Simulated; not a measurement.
# The cost of calculations on CH4ClGaSi

CH4ClGaSi has 8 atoms, and is taken here as neutral and with spin multiplicity 1. A run at the r²SCAN-D4/def2-SVP level (102 basis functions) finished in 1.8 s, on 2 threads of an Arm Neoverse V2.

Neighbour distances: Ga–Cl 2.13 Å, Ga–C 1.96 Å, Si–C 1.78 Å, Si–H 1.46 to 1.48 Å. No bond of normal length joins CH2ClGaSi, H and H, which come within 0.81 Å. Single points, run with an electronic-structure code. Each one ran with 2 threads of an Arm Neoverse V2.
- r²SCAN-D4 (def2-SVP, 102 functions; no search from other starts): 1.8 s; energy −2714.35307 hartree
- HF (STO-3G, 45 functions): 0.22 s; energy −2680.59351 hartree

No cost ratio is given, since the runs differ in settings.

The r²SCAN-D4/def2-SVP run was launched with `dft run input.yaml --threads 2 --pin off --max-ram 4350MiB --events-out events.jsonl --progress --plain --runs-dir runs`.

Each time is the wall time of a single run on a host shared with other jobs, which makes it rough. The times of the program are those of a development build of December 2026. Unless noted, its times include a search for a lower state from other starts. The results hold for the settings shown, and need not be converged.
